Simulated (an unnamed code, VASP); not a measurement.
# The cost of calculations on Ca8F15

The system is a supercell of composition Ca8F15. A run at the HSE06 level (23 atoms, 1×1×1 shifted k mesh) finished in 41 s in the unnamed code, on 8 threads of an Arm Neoverse V1.

Cell: 23 atoms, edges of 7.795 Å, angles of 60°, 14.56 Å³ per atom. Single points with forces, run with the unnamed code. Settings: spin-polarised; total moment held. Hardware for each run: 8 threads of an Arm Neoverse V1.

| Method | Basis | k mesh | Gap (eV) | Largest force (eV/Å) | Net moment (μB) | Wall time |
| --- | --- | --- | --- | --- | --- | --- |
| LDA | PAW (an earlier set), 420 eV | 1×1×1 shifted | 0.31 | 0.241 | 1.00 | 3.5 s |
| PBE | PAW (an earlier set), 420 eV | 2×2×2 shifted | none | 0.163 | 1.00 | 15 s |
| r²SCAN | PAW (an earlier set), 500 eV | 1×1×1 shifted | 0.59 | 0.091 | 1.00 | 9.2 s |
| HSE06 | PAW (an earlier set), 420 eV | 1×1×1 shifted | 0.93 | 0.053 | 1.00 | 41 s |

No ratio to PBE is drawn for r²SCAN or HSE06, since the runs differ in settings. From LDA to HSE06 the gap goes from 0.31 to 0.93 eV. At one k point in this cell, the results of HSE06 may be off.

Cell: 23 atoms, edges of 7.795 Å, angles of 60°, 14.56 Å³ per atom. Its atoms' positions may differ from those above. Single point with forces, stress and populations, run with VASP 6.6.1. Settings: plane waves to 580 eV with PAW (Ca_sv, F); a 1×1×1 k mesh; spin-polarised; total moment held; r²SCANh (PRECFOCK = Fast) on one NVIDIA H100 GPU and 1 MPI rank on an AMD EPYC 7R13 (Zen 3). Result: pressure −2.6 GPa, largest force 0.103 eV/Å, net moment 1.00 μB.

The HSE06 run was launched with `dft run input.yaml --threads 8 --pin off --max-ram 18841MiB --backend cpu --events-out ev --progress --plain --runs-dir out`.

Times are wall-clock times, each measured once on a host shared with other jobs, which makes it rough. The unnamed code was a development build of December 2026, and later builds may differ in speed. With spin, its times can include a search for a lower state. Gaps lie between the cell's highest filled and lowest empty level on the k mesh. The 1×1×1 and 2×2×2 meshes are coarse, and a denser one would cost more. Results belong to these settings; their convergence is not shown here.
